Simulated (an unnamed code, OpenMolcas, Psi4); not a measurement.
C2H5Si at 13 levels of theory: results, times and hardware

C2H5Si (SMILES C=C[SiH2]) has 8 atoms, and is taken here as neutral and with spin multiplicity 2. A run at the CCSD(T)/def2-TZVP level (129 basis functions) needed 47 s in the unnamed code, on 1 thread of an Intel Xeon Platinum 8259CL (Cascade Lake).

Neighbour distances: Si–C 1.85 Å, C–C 1.35 Å, Si–H 1.49 Å, C–H 1.10 Å. Single points, computed with the unnamed code. Settings: def2-TZVP (129 functions); unrestricted. Each run used 1 thread of an Intel Xeon Platinum 8259CL (Cascade Lake).

Method   Energy (hartree)  Correlation energy (hartree)  Wall time  Notes
PBE      −368.40697        –                             3.9 s
SVWN5    −366.75195        –                             1.9 s
r²SCAN   −368.59345        –                             7.5 s
HF       −367.55484        –                             3.3 s
B3LYP    −368.69842        –                             5.1 s
PBE0-D4  −368.45052        –                             5.1 s
ωB97M-V  −368.59547        –                             14 s
B2PLYP   −368.46657        –                             7.8 s      7 frozen orbitals
MP2      −367.96008        −0.40523                      4.2 s      7 frozen orbitals
CCSD(T)  −368.02895        −0.47411                      47 s       7 frozen orbitals

No ratio to PBE is drawn for the higher levels, because of different settings or searches for a lower state. ⟨S²⟩ of the unrestricted determinant reaches 0.92, against 0.75 for a pure spin state. MP2 gives 85 % of the correlation energy of CCSD(T).

Another geometry was used too. Neighbour distances: Si–C 1.84 Å, C–C 1.34 Å, Si–H 1.49 Å, C–H 1.09 Å. Single points, computed with OpenMolcas 26.06. Settings: aug-cc-pVDZ (118 functions); unrestricted. Each one ran with 1 thread of an Intel Xeon 6975P-C (Granite Rapids).

Method  Energy (hartree)  Dipole (D)  Notes
PBE     −368.37333        0.68        also forces
r²SCAN  −368.56057        0.67
HF      −367.52385        0.81        also forces
B3LYP   −368.66227        0.69        also forces

At the same numerical settings on the same kind of machine, B3LYP took about as long as PBE. No ratio to PBE is drawn for r²SCAN, since the runs differ in settings.

The geometry is the same as just above. Single points, run with Psi4 1.11. Settings: unrestricted.

Method        Basis                        Energy (hartree)  Correlation energy (hartree)  Dipole (D)  Hardware                                              Notes
revPBE        aug-cc-pVDZ (118 functions)  −368.55792        –                             0.69        1 thread, Intel Xeon Platinum 8259CL (Cascade Lake)
r²SCAN        aug-cc-pVDZ (118 functions)  −368.56054        –                             0.67        1 thread, AMD EPYC 9R45 (Zen 5)
HF            aug-cc-pVDZ (118 functions)  −367.52385        –                             0.81        1 thread, Intel Xeon Platinum 8581C (Emerald Rapids)
B3LYP-D3(BJ)  def2-TZVP (129 functions)    −368.70868        –                             0.71        1 thread, Intel Xeon Platinum 8259CL (Cascade Lake)   density fitting
MP2           aug-cc-pVDZ (118 functions)  −367.88131        −0.35746                      –           1 thread, Intel Xeon Platinum 8581C (Emerald Rapids)  7 frozen orbitals

No ratio to revPBE/aug-cc-pVDZ is drawn for r²SCAN/aug-cc-pVDZ, B3LYP-D3(BJ)/def2-TZVP or MP2/aug-cc-pVDZ, since the runs differ in hardware or settings.

Neighbour distances at the start: Si–C 1.83 Å, C–C 1.35 Å, Si–H 1.45 Å, C–H 1.08 to 1.09 Å. Geometry optimisations, run with the unnamed code. Settings: unrestricted.

Method     Basis                      Energy (hartree)  Dipole (D)  Wall time  Hardware
r²SCAN-D4  def2-SVP (71 functions)    −368.40694        0.61        27 s       2 threads, Arm Neoverse V1
PBE0-D4    def2-TZVP (129 functions)  −368.45087        0.73        19 s       2 threads, Intel Xeon 6975P-C (Granite Rapids)

No ratio is drawn from the two times, since the runs differ in hardware and settings.

The CCSD(T)/def2-TZVP run was launched with:
    dft run molecule.yaml --threads 1 --pin off --max-ram 3480MiB --events-out events.jsonl --progress --plain --runs-dir runs

Each time is the wall time of a single run on a host shared with other jobs, which makes it rough. The unnamed code was a development build of December 2026, and later builds may differ in speed. Unless noted, its times include a search for a lower state from other starts. Results belong to these settings; their convergence is not shown here.
